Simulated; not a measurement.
# LiHf7O16: results and run times by method

The system is a supercell of composition LiHf7O16. A run at the HSE06 level (24 atoms, 1×1×1 shifted k mesh) needed 37 s, on one NVIDIA H100 GPU and 2 threads of an AMD EPYC 7R13 (Zen 3), building on an earlier run. Every run below took under a minute.

Cell: 24 atoms, edges of 7.192, 7.352 and 7.330 Å, angles of 58.7°, 60.8° and 60.5°, 11.41 Å³ per atom. Single points with forces, run with an electronic-structure code. Settings: a 1×1×1 shifted k mesh; spin-polarised; total moment held. Hardware for each run: one NVIDIA H100 GPU and 2 threads of an AMD EPYC 7R13 (Zen 3).
- PBE (plane waves to 550 eV with PAW (an earlier set)): 2.6 s; gap 0.30 eV, largest force 0.015 eV/Å, net moment 3.00 μB
- r²SCAN (plane waves to 500 eV with PAW (an earlier set)): 4.0 s; gap 0.46 eV, largest force 0.628 eV/Å, net moment 3.00 μB
- HSE06 (plane waves to 420 eV with PAW (an earlier set); started from an earlier run; also populations, field gradients and analysis of states): 37 s; gap 1.32 eV, largest force 1.241 eV/Å, net moment 3.00 μB

No ratio to PBE is drawn for r²SCAN or HSE06, since the runs differ in settings. At one k point in this cell, the results of HSE06 may be off.

Each time is the wall time of a single run on a host shared with other jobs, which makes it rough. Other jobs may have used the GPU too. The times of the program are those of a development build of December 2026. With spin, its times can include a search for a lower state. Gaps lie between the cell's highest filled and lowest empty level on the k mesh. The 1×1×1 mesh is coarse, and a denser one would cost more. The results hold for the settings shown, and need not be converged.
